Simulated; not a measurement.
# FePt4 at 7 levels of theory: results, times and hardware

FePt4 has 5 atoms, and is taken here with a charge of +1 and with spin multiplicity 2. A run at the RPA@PBE/def2-TZVP level (205 basis functions) took 28 s, on 4 threads of an Arm Neoverse V2, building on an earlier run. Every run below took under five minutes.

Neighbour distances: Pt–Pt 2.49 to 2.51 Å, Fe–Pt 2.40 to 2.58 Å. Single points, run with an electronic-structure code. Settings: def2-TZVP (205 functions); unrestricted; no search from other starts; core potential; started from an earlier run. Hardware for each run: 4 threads of an Arm Neoverse V2.

| Method | Energy (hartree) | Correlation energy (hartree) | Wall time | Notes |
| --- | --- | --- | --- | --- |
| PBE-D4 | −1740.90472 | – | 30 s | also forces |
| r²SCAN-D4 | −1741.11549 | – | 76 s |  |
| HSE06-D4 | −1740.63079 | – | 46 s |  |
| LC-ωPBE | −1740.67040 | – | 66 s |  |
| PBE0-D4 | −1740.63579 | – | 59 s |  |
| MP2 | −1738.06212 | −2.13732 | 45 s | 5 frozen orbitals |
| RPA@PBE | −1738.64632 | −3.19694 | 28 s | 5 frozen orbitals |

No ratio to PBE-D4 is drawn for the higher levels, since the runs differ in settings. ⟨S²⟩ of the unrestricted determinant reaches 4.12, against 0.75 for a pure spin state.

The RPA@PBE run was launched with `dft run in.yaml --threads 4 --pin off --events-out ev --progress --plain --max-ram 4787MiB`.

Times are wall-clock times, each measured once on a host shared with other jobs, which makes it rough. The program was a development build of December 2026, and later builds may differ in speed. Results belong to these settings; their convergence is not shown here.
